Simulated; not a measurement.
# The cost of calculations on BaPb3

The system is a crystal of composition BaPb3. A relaxation of cell and atoms at the r²SCAN level (4 atoms, 10×10×10 k mesh) finished in 2.0 min, on 1 thread of an Arm Neoverse V1. Every run below took under five minutes.

Starting cell: 4 atoms, space group Pm-3m, edges of 5.124 Å, angles of 90°, 33.63 Å³ per atom. Relaxations of cell and atoms, computed with an electronic-structure code. Settings: no spin polarisation.

| Method | Basis | k mesh | Relaxed volume (Å³/atom) | Gap (eV) | Wall time | Hardware |
| --- | --- | --- | --- | --- | --- | --- |
| LDA | PAW, 420 eV | 6×6×6 | 30.67 | none | 7.2 s | 2 threads, Arm Neoverse V1 |
| PBE | PAW, 420 eV | 10×10×10 | 34.03 | none | 46 s | 1 thread, Arm Neoverse V1 |
| r²SCAN | PAW, 500 eV | 10×10×10 | 33.35 | none | 2.0 min | 1 thread, Arm Neoverse V1 |

No ratio to PBE is drawn for r²SCAN, since the runs differ in settings.

The r²SCAN run was launched with `dft run input.yaml --threads 1 --pin off --max-ram 3072MiB --backend cpu --events-out ev --progress --plain --runs-dir out`.

Each time is the wall time of a single run on a host shared with other jobs, which makes it rough. The times of the program are those of a development build of December 2026. Results belong to these settings; their convergence is not shown here.
